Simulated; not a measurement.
# How long does CCSD(T) take for W2O2?

W2O2 has 4 atoms, and is taken here with a charge of +1 and with spin multiplicity 2. A run at the CCSD(T)/def2-TZVP level (142 basis functions) took 4.1 min, on 4 threads of an Arm Neoverse V2, building on an earlier run.

Neighbour distances: W–W 2.30 Å, W–O 1.69 to 2.01 Å. Single points, run with an electronic-structure code. Settings: def2-TZVP (142 functions); unrestricted; no search from other starts; core potential; started from an earlier run. Each one ran with 4 threads of an Arm Neoverse V2.
- LDA: 1.4 s; energy −283.14778 hartree
- PBE-D4 (also forces): 3.1 s; energy −284.36281 hartree
- r²SCAN-D4: 7.0 s; energy −284.40787 hartree
- HSE06-D4: 3.7 s; energy −284.20476 hartree
- PBE0-D4: 4.7 s; energy −284.21029 hartree
- CCSD(T) (2 frozen orbitals): 4.1 min; energy −283.43282 hartree, correlation energy −1.16403 hartree

No ratio to PBE-D4 is drawn for the higher levels, since the runs differ in settings. ⟨S²⟩ of the unrestricted determinant reaches 3.24, against 0.75 for a pure spin state. The T1 diagnostic reaches 0.083, so coupled cluster is less dependable here than usual.

The CCSD(T) run was launched with `dft run in.yaml --threads 4 --pin off --events-out ev --progress --plain --max-ram 3916MiB`.

Each time is the wall time of a single run on a shared host, where other jobs can slow it. The times of the program are those of a development build of December 2026. The results hold for the settings shown, and need not be converged.
